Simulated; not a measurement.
# The cost of calculations on GeSiNH

GeSiNH has 4 atoms, and is taken here with a charge of +1 and with spin multiplicity 2. A run at the CCSDT(Q)/cc-pVDZ level (64 basis functions) finished in 2.1 min, on 1 thread of an Arm Neoverse V2. Every run below took under five minutes.

Neighbour distances: Ge–Si 2.27 Å, Si–N 1.66 Å, Ge–H 1.82 Å, Si–H 1.69 Å. Single points, run with an electronic-structure code. Settings: cc-pVDZ (64 functions). Each run used 1 thread of an Arm Neoverse V2.

| Method | Energy (hartree) | Correlation energy (hartree) | Wall time | Notes |
| --- | --- | --- | --- | --- |
| PBE | −2420.85151 | – | 12 s | unrestricted |
| B97M-V | −2420.89392 | – | 16 s | unrestricted |
| r²SCAN | −2421.29659 | – | 27 s | unrestricted; also forces |
| HF | −2418.89987 | – | 8.0 s | unrestricted |
| B3LYP | −2421.42979 | – | 5.5 s | unrestricted |
| BHLYP | −2421.31225 | – | 9.5 s | unrestricted |
| ωB97M-V | −2421.21035 | – | 31 s | unrestricted; also forces |
| B2PLYP | −2420.76804 | – | 15 s | 20 frozen orbitals; unrestricted |
| RPA@PBE | −2419.34818 | −0.53312 | 16 s | 20 frozen orbitals; unrestricted |
| CCSD(T) | −2419.21378 | −0.35829 | 35 s | 20 frozen orbitals; restricted open-shell; also forces |
| CCSDT(Q) | −2419.21970 | −0.31983 | 2.1 min | 20 frozen orbitals; unrestricted |

No ratio to PBE is drawn for the higher levels, because of different settings or searches for a lower state. ⟨S²⟩ of the unrestricted determinant reaches 1.61, against 0.75 for a pure spin state. The T1 diagnostic reaches 0.091, so coupled cluster is less dependable here than usual.

The CCSDT(Q) run was launched with `dft run in.yaml --threads 1 --pin off --events-out ev --progress --plain --max-ram 2393MiB`.

Each time is the wall time of a single run on a host shared with other jobs, which makes it rough. The times of the program are those of a development build of December 2026. Unless noted, its times include a search for a lower state from other starts. Results belong to these settings; their convergence is not shown here.
